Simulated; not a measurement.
# The cost of calculations on C3H6GeO

C3H6GeO (SMILES O=[C]1C[CH2][GeH2]1) has 11 atoms, and is taken here as neutral and with spin multiplicity 1. A run at the CCSD(T)/def2-SVP level (118 basis functions) finished in 25 s, on 2 threads of an Intel Xeon at 2.7 GHz.

Neighbour distances include: Ge–C 2.00 to 2.06 Å, C–O 1.19 Å, C–C 1.55 Å, Ge–H 1.55 Å. Single points, run with an electronic-structure code. Each run used 2 threads of an Intel Xeon at 2.7 GHz.

| Method | Basis | Energy (hartree) | Correlation energy (hartree) | HOMO–LUMO gap (eV) | Dipole (D) | Wall time | Notes |
| --- | --- | --- | --- | --- | --- | --- | --- |
| PBE0 | def2-TZVPD (259 functions) | −2269.70627 | – | 5.31 | 2.68 | 18 s | also forces |
| MP2 | def2-TZVPP (256 functions) | −2268.33465 | −0.97987 | – | – | 15 s | 13 frozen orbitals |
| CCSD(T) | def2-SVP (118 functions) | −2267.74907 | −0.88082 | – | – | 25 s | 13 frozen orbitals |

No ratio to PBE0/def2-TZVPD is drawn for MP2/def2-TZVPP or CCSD(T)/def2-SVP, since the runs differ in settings.

Another geometry was used too. Neighbour distances include: Ge–C 2.01 to 2.04 Å, C–O 1.19 Å, C–C 1.51 to 1.54 Å, Ge–H 1.52 Å. Single point, computed with an electronic-structure code. Settings: def2-SVP (118 functions); no search from other starts. r²SCAN-D4 took 2.9 s on 2 threads of an Intel Xeon at 2.7 GHz. Result: energy −2269.59439 hartree.

The CCSD(T)/def2-SVP run was launched with `dft run input.yaml --threads 2 --pin off --max-ram 4350MiB --events-out events.jsonl --progress --plain --runs-dir runs`.

Times are wall-clock times, each measured once on a host shared with other jobs, which makes it rough. The program was a development build of December 2026, and later builds may differ in speed. Unless noted, its times include a search for a lower state from other starts. Results belong to these settings; their convergence is not shown here.
